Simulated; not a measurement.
# C2H2I: results and run times by method

C2H2I (SMILES C=[C-]I) has 5 atoms, and is taken here with a charge of −1 and with spin multiplicity 1. A run at the CCSD(T)/def2-TZVPPD level (167 basis functions) took 19 s, on 2 threads of an AMD EPYC 9R45 (Zen 5).

Neighbour distances: C–I 2.33 Å, C–C 1.34 Å, C–H 1.09 Å. Single points, run with an electronic-structure code. Settings: def2-TZVPPD (167 functions); core potential. Each one ran with 2 threads of an AMD EPYC 9R45 (Zen 5).
- PBE-D4: 0.75 s; energy −375.00466 hartree
- r²SCAN-D4: 1.4 s; energy −375.18352 hartree
- B3LYP-D4: 1.1 s; energy −375.22434 hartree
- PBE0-D4: 0.95 s; energy −375.03135 hartree, HOMO–LUMO gap 4.29 eV
- ωB97M-V: 3.2 s; energy −375.06168 hartree
- CCSD(T) (6 frozen orbitals): 19 s; energy −374.37381 hartree, correlation energy −0.84377 hartree

On like hardware and at like settings, ωB97M-V took about 2.3 times as long as r²SCAN-D4, and CCSD(T) about 13 times. No ratio to r²SCAN-D4 is drawn for PBE0-D4, because of a very short run.

The CCSD(T) run was launched with `dft run in.yaml --threads 2 --pin off --events-out ev --progress --plain --max-ram 4352MiB`.

Each time is the wall time of a single run on a shared host, where other jobs can slow it. The times of the program are those of a development build of December 2026. Unless noted, its times include a search for a lower state from other starts. Results belong to these settings; their convergence is not shown here.
